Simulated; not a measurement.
Al3Si at 11 levels of theory: results, times and hardware

Al3Si has 4 atoms, and is taken here as neutral and with spin multiplicity 4, which need not be its ground state. A run at the CCSD(T)/def2-TZVPP level (168 basis functions) finished in 6.0 s, on 4 threads of an Intel Xeon 6975P-C (Granite Rapids), building on an earlier run. Every run below took under ten seconds.

Neighbour distances: Al–Si 2.40 to 2.45 Å, Al–Al 2.72 Å. Single points, computed with an electronic-structure code. Settings: unrestricted; no search from other starts. Hardware for each run: 4 threads of an Intel Xeon 6975P-C (Granite Rapids).

Method     Basis                       Energy (hartree)  Correlation energy (hartree)  Wall time  Notes
BLYP-D4    def2-TZVP (148 functions)   −1016.75775       –                             0.95 s     started from an earlier run
PBE-D4     def2-TZVP (148 functions)   −1016.19845       –                             0.95 s     started from an earlier run
B97M-V     def2-TZVP (148 functions)   −1016.47565       –                             3.0 s      started from an earlier run
r²SCAN-D4  def2-TZVP (148 functions)   −1016.62243       –                             2.3 s      started from an earlier run
HF         STO-3G (36 functions)       −1002.36417       –                             0.20 s
LC-ωPBE    def2-TZVP (148 functions)   −1016.32205       –                             2.9 s      started from an earlier run
PBE0-D4    def2-TZVP (148 functions)   −1016.27565       –                             1.5 s      started from an earlier run
ωB97M-V    def2-TZVP (148 functions)   −1016.64676       –                             5.5 s      started from an earlier run
MP2        def2-TZVP (148 functions)   −1014.90394       −0.29100                      1.2 s      20 frozen orbitals; started from an earlier run
RPA@PBE    def2-TZVP (148 functions)   −1015.10904       −0.54175                      1.5 s      20 frozen orbitals; started from an earlier run
CCSD(T)    def2-TZVPP (168 functions)  −1014.96115       −0.34805                      6.0 s      20 frozen orbitals; started from an earlier run

No ratio to PBE-D4/def2-TZVP is drawn for the higher levels, because of different settings or a start from an earlier run.

The CCSD(T)/def2-TZVPP run was launched with:
    dft run in.yaml --threads 4 --pin off --events-out ev --progress --plain --max-ram 3916MiB

Each time is the wall time of a single run on a shared host, where other jobs can slow it. The times of the program are those of a development build of December 2026. Results belong to these settings; their convergence is not shown here.
